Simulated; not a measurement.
# What r²SCAN and CCSD(T) cost for C4H13BS

C4H13BS (SMILES [BH3-][S+](CC)CC) has 19 atoms, and is taken here as neutral and with spin multiplicity 1. A run at the CCSD(T)/def2-SVP level (153 basis functions) needed 74 s, on 2 threads of an Arm Neoverse V1.

Neighbour distances include: C–S 1.82 Å, B–S 1.94 Å, C–C 1.51 to 1.52 Å, C–H 1.10 Å. Single points, run with an electronic-structure code. Each run used 2 threads of an Arm Neoverse V1.
- MP2 (def2-TZVPP, 379 functions; 10 frozen orbitals): 22 s; energy −582.34195 hartree, correlation energy −1.03076 hartree
- CCSD(T) (def2-SVP, 153 functions; 10 frozen orbitals): 74 s; energy −581.92182 hartree, correlation energy −0.95200 hartree

No cost ratio is given, since the runs differ in settings.

Another geometry was used too. Neighbour distances include: C–S 1.83 to 1.84 Å, B–S 1.98 Å, C–C 1.52 Å, C–H 1.09 Å. Single point, computed with an electronic-structure code. Settings: def2-SVP (153 functions); no search from other starts. r²SCAN-D4 took 4.5 s on 2 threads of an Arm Neoverse V1. Result: energy −582.86775 hartree, HOMO–LUMO gap 6.68 eV.

The CCSD(T)/def2-SVP run was launched with `dft run input.yaml --threads 2 --pin off --max-ram 6090MiB --events-out events.jsonl --progress --plain --runs-dir runs`.

Times are wall-clock times, each measured once on a shared host, where other jobs can slow it. The times of the program are those of a development build of December 2026. Unless noted, its times include a search for a lower state from other starts. The results hold for the settings shown, and need not be converged.
